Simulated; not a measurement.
# C3H3FLiNa: results and run times by method

C3H3FLiNa has 9 atoms, and is taken here as neutral and with spin multiplicity 1. A run at the CCSD(T)/def2-SVP level (95 basis functions) needed 7.2 s, on 2 threads of an Arm Neoverse V2. Every run below took under ten seconds.

Neighbour distances include: Na–F 2.04 Å, Na–C 2.49 to 2.81 Å, Na–Li 2.95 Å, C–C 1.29 to 1.37 Å. Single points, computed with an electronic-structure code. Each one ran with 2 threads of an Arm Neoverse V2.

| Method | Basis | Energy (hartree) | Correlation energy (hartree) | HOMO–LUMO gap (eV) | Dipole (D) | Wall time | Notes |
| --- | --- | --- | --- | --- | --- | --- | --- |
| PBE0 | def2-TZVPD (230 functions) | −385.56435 | – | 4.74 | 3.06 | 6.9 s | also forces |
| MP2 | def2-TZVPP (217 functions) | −385.18806 | −0.95976 | – | – | 3.6 s | 5 frozen orbitals |
| CCSD(T) | def2-SVP (95 functions) | −384.57110 | −0.65728 | – | – | 7.2 s | 5 frozen orbitals |

No ratio to PBE0/def2-TZVPD is drawn for MP2/def2-TZVPP or CCSD(T)/def2-SVP, since the runs differ in settings.

Another geometry was used too. Neighbour distances include: Na–F 1.87 Å, Na–C 2.38 to 2.77 Å, Na–Li 2.92 Å, C–C 1.26 to 1.35 Å. Single point, run with an electronic-structure code. Settings: def2-SVP (95 functions); no search from other starts. r²SCAN-D4 took 1.8 s on 2 threads of an Arm Neoverse V2. Result: energy −385.45812 hartree.

The CCSD(T)/def2-SVP run was launched with `dft run input.yaml --threads 2 --pin off --max-ram 4350MiB --events-out events.jsonl --progress --plain --runs-dir runs`.

Times are wall-clock times, each measured once on a host shared with other jobs, which makes it rough. The times of the program are those of a development build of December 2026. Unless noted, its times include a search for a lower state from other starts. The results hold for the settings shown, and need not be converged.
